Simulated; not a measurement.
# How long does CCSD(T) take for AlBGeH4Cl2?

AlBGeH4Cl2 has 9 atoms, and is taken here as neutral and with spin multiplicity 1. A run at the CCSD(T)/def2-SVP level (120 basis functions) finished in 9.6 s, on 2 threads of an Intel Xeon 6975P-C (Granite Rapids). Every run below took under ten seconds.

Neighbour distances include: Ge–Cl 2.56 Å, Al–Ge 2.92 Å, B–Ge 2.03 Å, Al–Cl 2.10 to 2.27 Å. Single points, run with an electronic-structure code. Hardware for each run: 2 threads of an Intel Xeon 6975P-C (Granite Rapids).

| Method | Basis | Energy (hartree) | Correlation energy (hartree) | Wall time | Notes |
| --- | --- | --- | --- | --- | --- |
| MP2 | def2-TZVPP (261 functions) | −3264.27062 | −0.82842 | 6.0 s | 25 frozen orbitals |
| CCSD(T) | def2-SVP (120 functions) | −3263.47441 | −0.72098 | 9.6 s | 25 frozen orbitals |

No ratio is drawn from the two times, since the runs differ in settings.

Another geometry was used too. Neighbour distances include: Ge–Cl 2.41 Å, Al–Ge 2.95 Å, B–Ge 2.11 Å, Al–Cl 2.03 to 2.22 Å. Single point, computed with an electronic-structure code. Settings: def2-SVP (120 functions); no search from other starts. r²SCAN-D4 took 2.1 s on 2 threads of an Intel Xeon 6975P-C (Granite Rapids). Result: energy −3266.44580 hartree, HOMO–LUMO gap 4.38 eV.

The CCSD(T)/def2-SVP run was launched with `dft run input.yaml --threads 2 --pin off --max-ram 4350MiB --events-out events.jsonl --progress --plain --runs-dir runs`.

Each time is the wall time of a single run on a shared host, where other jobs can slow it. The program was a development build of December 2026, and later builds may differ in speed. Unless noted, its times include a search for a lower state from other starts. Results belong to these settings; their convergence is not shown here.
